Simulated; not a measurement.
The cost of calculations on Si5H12

Si5H12 has 17 atoms, and is taken here with a charge of −1 and with spin multiplicity 2. A run at the PBE0-D4/def2-TZVPD level (323 basis functions) finished in 7.5 s, on one NVIDIA H100 GPU and 2 threads of an AMD EPYC 7R13 (Zen 3). Every run below took under ten seconds.

Neighbour distances: Si–Si 2.35 Å, Si–H 1.51 Å. Single points, computed with an electronic-structure code. Settings: def2-TZVPD (323 functions); unrestricted; no search from other starts. Each one ran with one NVIDIA H100 GPU and 2 threads of an AMD EPYC 7R13 (Zen 3).

Method   Energy (hartree)  Wall time  Notes
PBE-D4   −1453.94095       5.5 s      started from an earlier run
HF       −1451.63132       3.9 s      started from an earlier run
PBE0-D4  −1454.08683       7.5 s

No ratio to PBE-D4 is drawn for PBE0-D4, since the runs differ in settings. The highest filled level lies above zero in at least one run, where the extra charge is then held only by the finite basis.

The PBE0-D4 run was launched with:
    dft run in.yaml --threads 2 --pin off --events-out ev --progress --plain --max-ram 22528MiB --backend cuda --devices 0, --max-vram 18GiB

Times are wall-clock times, each measured once on a shared host, where other jobs can slow it. Other jobs may have used the GPU too. The times of the program are those of a development build of December 2026. Results belong to these settings; their convergence is not shown here.
